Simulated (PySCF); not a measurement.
# How long does PBE0 take for C2H2F2O3S?

C2H2F2O3S (SMILES O=S1OCC(F)(F)O1) has 10 atoms, and is taken here as neutral and with spin multiplicity 1. An NMR calculation at the PBE0/pcSseg-1 level (153 basis functions) took 15 s in PySCF, on 1 thread of an Arm Neoverse V2. Every run below took under a minute.

Neighbour distances include: S–O 1.41 to 1.74 Å, C–F 1.35 to 1.37 Å, C–O 1.33 to 1.39 Å, C–C 1.55 Å. NMR calculations, computed with PySCF 2.14.0 (with in-house routines). Settings: density fitting.

| Method | Basis | Mean C shielding (ppm) | Mean H shielding (ppm) | HOMO–LUMO gap (eV) | Wall time | Hardware | Notes |
| --- | --- | --- | --- | --- | --- | --- | --- |
| BHandHLYP | pcSseg-1 (153 functions) | 83.4 | 27.06 | 10.01 | 6.4 s | 1 thread, AMD EPYC 9R45 (Zen 5) |  |
| PBE0 | pcSseg-1 (153 functions) | 80.7 | 26.80 | 7.42 | 15 s | 1 thread, Arm Neoverse V2 | also field gradients |
| mPW1PW91 | def2-SVP (126 functions) | 94.7 | 26.96 | 7.49 | 7.4 s | 1 thread, AMD EPYC 9R45 (Zen 5) | continuum solvent, dichloromethane; also field gradients |

No ratio to BHandHLYP/pcSseg-1 is drawn for PBE0/pcSseg-1 or mPW1PW91/def2-SVP, since the runs differ in hardware or settings.

Times are wall-clock times, each measured once on a host shared with other jobs, which makes it rough. Results belong to these settings; their convergence is not shown here.
